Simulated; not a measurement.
# C6H5NO2 at 3 levels of theory: results, times and hardware

C6H5NO2 (SMILES COc1ccoc1C#N) has 14 atoms, and is taken here as neutral and with spin multiplicity 1. A run at the CCSD(T)/def2-SVP level (151 basis functions) took 3.7 min, on 2 threads of an AMD EPYC (Zen 3). Every run below took under five minutes.

Neighbour distances: C–O 1.33 to 1.42 Å, C–N 1.17 Å, C–C 1.37 to 1.43 Å, C–H 1.09 to 1.10 Å. Single points, computed with an electronic-structure code. Hardware for each run: 2 threads of an AMD EPYC (Zen 3).
- MP2 (def2-TZVPP, 349 functions; 9 frozen orbitals): 50 s; energy −435.98988 hartree, correlation energy −1.59500 hartree
- CCSD(T) (def2-SVP, 151 functions; 9 frozen orbitals): 3.7 min; energy −435.28131 hartree, correlation energy −1.38729 hartree

No cost ratio is given, since the runs differ in settings.

Another geometry was used too. Neighbour distances: C–O 1.33 to 1.41 Å, C–N 1.15 Å, C–C 1.36 to 1.42 Å, C–H 1.07 to 1.09 Å. Single point, computed with an electronic-structure code. Settings: def2-SVP (151 functions); no search from other starts. r²SCAN-D4 took 5.7 s on 2 threads of an AMD EPYC (Zen 3). Result: energy −436.22056 hartree, HOMO–LUMO gap 4.09 eV.

The CCSD(T)/def2-SVP run was launched with `dft run input.yaml --threads 2 --pin off --max-ram 5220MiB --events-out events.jsonl --progress --plain --runs-dir runs`.

Each time is the wall time of a single run on a shared host, where other jobs can slow it. The program was a development build of December 2026, and later builds may differ in speed. Unless noted, its times include a search for a lower state from other starts. Results belong to these settings; their convergence is not shown here.
